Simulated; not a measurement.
# What PBEsol and HSE06 cost for CuSi128C127

The system is a supercell of composition CuSi128C127. A run at the HSE06 level (256 atoms, 1×1×1 shifted k mesh) finished in 9.4 min, on one NVIDIA GB300 GPU and 8 threads of an Arm Neoverse V2.

Cell: 256 atoms, edges of 12.312, 10.663 and 20.152 Å, angles of 90°, 10.33 Å³ per atom. Single point with forces, populations and analysis of states, computed with an electronic-structure code. Settings: plane waves to 420 eV with PAW; a 1×1×1 shifted k mesh; spin-polarised; symmetry off. HSE06 took 9.4 min on one NVIDIA GB300 GPU and 8 threads of an Arm Neoverse V2. Result: largest force 0.081 eV/Å.

At one k point in this cell, the results of HSE06 may be off.

Starting cell: 256 atoms, edges of 12.312, 10.663 and 20.152 Å, angles of 90°, 10.33 Å³ per atom. Its atoms' positions may differ from those above. Relaxation of the atoms, run with an electronic-structure code. Further output: populations. Settings: plane waves to 420 eV with PAW; a 1×1×1 shifted k mesh; spin-polarised; symmetry off. PBEsol took 36 s on one NVIDIA GB300 GPU and 8 threads of an Arm Neoverse V2. Result: gap 0.21 eV, net moment 3.00 μB.

The HSE06 run was launched with `dft run in.yaml --threads 8 --pin off --max-ram 118750MiB --runs-dir r --events-out ev --progress --plain --backend cuda --devices 0,`.

Each time is the wall time of a single run on a shared host, where other jobs can slow it. Other jobs may have used the GPU too. The times of the program are those of a development build of December 2026. With spin, its times can include a search for a lower state. Gaps lie between the cell's highest filled and lowest empty level on the k mesh. The results hold for the settings shown, and need not be converged.
